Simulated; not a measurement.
# Timings for Pd2In: PBE and r²SCAN

The system is a crystal of composition Pd2In. A relaxation of cell and atoms at the r²SCAN level (6 atoms, 6×8×12 k mesh) took 8.0 min, on 1 thread of an Arm Neoverse V2. Every run below took under ten minutes.

Starting cell: 6 atoms, space group Immm, edges of 7.481, 4.673 and 2.980 Å, angles of 90°, 17.36 Å³ per atom. Relaxation of cell and atoms, computed with an electronic-structure code. Settings: plane waves to 500 eV with PAW; a 6×8×12 k mesh; no spin polarisation. r²SCAN took 8.0 min on 1 thread of an Arm Neoverse V2. Result: relaxed volume 17.47 Å³/atom, no gap.

Starting cell: 3 atoms, space group Immm, edges of 5.024 Å, angles of 144.5°, 135.8° and 58°, 16.99 Å³ per atom. Relaxation of cell and atoms, computed with an electronic-structure code. Settings: plane waves to 420 eV with PAW; a 20×20×20 k mesh; no spin polarisation. PBE took 8.2 min on 1 thread of an Arm Neoverse V2. Result: relaxed volume 17.00 Å³/atom, no gap.

The r²SCAN run was launched with `dft run input.yaml --threads 1 --pin off --max-ram 2560MiB --backend cpu --events-out ev --progress --plain --runs-dir out`.

Each time is the wall time of a single run on a shared host, where other jobs can slow it. The times of the program are those of a development build of December 2026. Results belong to these settings; their convergence is not shown here.
